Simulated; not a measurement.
# What PBE and r²SCAN cost for CrAl23N24

The system is a supercell of composition CrAl23N24. A run at the r²SCAN level (48 atoms, 3×4×2 k mesh) finished in 5.2 min, on 4 threads of an Arm Neoverse V2. Every run below took under ten minutes.

Cell: 48 atoms, edges of 9.339, 6.226 and 9.962 Å, angles of 90°, 90° and 120°, 10.45 Å³ per atom. Single points with forces, stress, populations and field gradients, run with an electronic-structure code. Settings: a 3×4×2 k mesh; spin-polarised. Each run used 4 threads of an Arm Neoverse V2.

| Method | Basis | Gap (eV) | Pressure (GPa) | Largest force (eV/Å) | Net moment (μB) | Wall time | Notes |
| --- | --- | --- | --- | --- | --- | --- | --- |
| PBE+U | PAW, 420 eV | 1.01 | 5.1 | 0.517 | 3.00 | 7.6 min | U = 3.5 eV on Cr; also fields on a grid |
| r²SCAN | PAW, 500 eV | 0.68 | 0.3 | 0.290 | 3.00 | 5.2 min |  |

No cost ratio is given, since the runs differ in settings.

The r²SCAN run was launched with `dft run input.yaml --threads 4 --pin off --max-ram 10240MiB --backend cpu --events-out ev --progress --plain --runs-dir out`.

Each time is the wall time of a single run on a shared host, where other jobs can slow it. The program was a development build of December 2026, and later builds may differ in speed. With spin, its times can include a search for a lower state. Gaps lie between the cell's highest filled and lowest empty level on the k mesh. The results hold for the settings shown, and need not be converged.
